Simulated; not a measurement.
# Timings for C4H4FN3: HF and r²SCAN

C4H4FN3 (SMILES FCc1nccnn1) has 12 atoms, and is taken here as neutral and with spin multiplicity 1. A run at the r²SCAN-D4/def2-SVP level (132 basis functions) took 1.7 s, on 4 threads of an Arm Neoverse V1.

Neighbour distances include: C–F 1.37 Å, N–N 1.30 Å, C–N 1.32 to 1.33 Å, C–C 1.40 to 1.50 Å. Single points, computed with an electronic-structure code. Each run used 4 threads of an Arm Neoverse V1.
- r²SCAN-D4 (def2-SVP, 132 functions; no search from other starts): 1.7 s; energy −418.33072 hartree
- HF (STO-3G, 44 functions): 0.18 s; energy −411.12759 hartree

No ratio is drawn from the two times, since the runs differ in settings.

The r²SCAN-D4/def2-SVP run was launched with `dft run input.yaml --threads 4 --pin off --max-ram 7830MiB --events-out events.jsonl --progress --plain --runs-dir runs`.

Times are wall-clock times, each measured once on a shared host, where other jobs can slow it. The times of the program are those of a development build of December 2026. Unless noted, its times include a search for a lower state from other starts. The results hold for the settings shown, and need not be converged.
